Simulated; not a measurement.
# What PBE and CCSD(T) cost for C2H5BSi

C2H5BSi has 9 atoms, and is taken here as neutral and with spin multiplicity 1. A run at the CCSD(T)/def2-TZVPP level (205 basis functions) finished in 53 s, on 2 threads of an Arm Neoverse V2. Every run below took under a minute.

Neighbour distances include: Si–C 1.75 to 2.08 Å, B–Si 2.18 Å, C–C 1.43 Å, B–C 1.62 Å. Single points, run with an electronic-structure code. Settings: def2-TZVPP (205 functions). Each one ran with 2 threads of an Arm Neoverse V2.
- PBE-D4: 2.1 s; energy −393.20795 hartree
- r²SCAN-D4: 4.6 s; energy −393.40327 hartree
- B3LYP-D4: 2.6 s; energy −393.53150 hartree
- PBE0-D4: 2.7 s; energy −393.24546 hartree, HOMO–LUMO gap 5.29 eV
- ωB97M-V: 9.0 s; energy −393.41853 hartree
- CCSD(T) (8 frozen orbitals): 53 s; energy −392.79675 hartree, correlation energy −0.63299 hartree

At the same numerical settings on the same kind of machine, r²SCAN-D4 took about 2.1 times as long as PBE-D4, ωB97M-V about 4.2 times and CCSD(T) about 24 times.

The CCSD(T) run was launched with `dft run in.yaml --threads 2 --pin off --events-out ev --progress --plain --max-ram 4352MiB`.

Times are wall-clock times, each measured once on a host shared with other jobs, which makes it rough. The times of the program are those of a development build of December 2026. Unless noted, its times include a search for a lower state from other starts. The results hold for the settings shown, and need not be converged.
